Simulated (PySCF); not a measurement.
# How long does CCSD(T) take for TiH2SI4?

TiH2SI4 has 8 atoms, and is taken here as neutral and with spin multiplicity 1. A run at the CCSD(T)/def2-SVP level (163 basis functions) took 11 min in PySCF, on 8 threads of an Intel Xeon Platinum 8259CL (Cascade Lake).

Neighbour distances: Ti–I 2.53 to 3.29 Å, Ti–S 2.41 Å, I–H 1.82 Å, S–H 1.35 Å. The geometry comes from a search for a transition state. Single points, computed with PySCF 2.14.0. Settings: density fitting; core potential. Hardware for each run: 8 threads of an Intel Xeon Platinum 8259CL (Cascade Lake).

| Method | Basis | Energy (hartree) | Correlation energy (hartree) | HOMO–LUMO gap (eV) | Dipole (D) | Wall time | Notes |
| --- | --- | --- | --- | --- | --- | --- | --- |
| PBE-D4 | def2-TZVPP (334 functions) | −2439.51803 | – | 1.57 | 1.45 | 2.4 min |  |
| SVWN5 | def2-TZVPP (334 functions) | −2434.93292 | – | 1.52 | 1.48 | 32 s |  |
| r²SCAN-D4 | def2-TZVPP (334 functions) | −2440.34987 | – | 1.81 | 1.53 | 65 s |  |
| B3LYP-D4 | def2-TZVPP (334 functions) | −2440.35459 | – | 2.95 | 1.53 | 38 s |  |
| PBE0-D4 | def2-TZVPP (334 functions) | −2439.64089 | – | 3.36 | 1.53 | 38 s |  |
| ωB97M-V | def2-TZVPP (334 functions) | −2439.73770 | – | 7.22 | 1.61 | 2.3 min |  |
| B2PLYP | def2-TZVPP (334 functions) | −2438.97141 | – | – | – | 44 s | 26 frozen orbitals |
| MP2 | def2-TZVPP (334 functions) | −2436.59158 | −2.69629 | – | – | 21 s | 26 frozen orbitals |
| CCSD(T) | def2-SVP (163 functions) | −2434.65897 | −1.06533 | – | – | 11 min | 26 frozen orbitals |

At the same numerical settings on the same kind of machine, ωB97M-V/def2-TZVPP took about as long as PBE-D4/def2-TZVPP, B2PLYP/def2-TZVPP about 0.31 times as long and MP2/def2-TZVPP about 0.14 times as long. A ratio under one can come from fewer iterations or a quieter host. No ratio to PBE-D4/def2-TZVPP is drawn for CCSD(T)/def2-SVP, since the runs differ in settings.

The CCSD(T)/def2-SVP run was launched with `python input.py`.

Each time is the wall time of a single run on a shared host, where other jobs can slow it. Results belong to these settings; their convergence is not shown here.
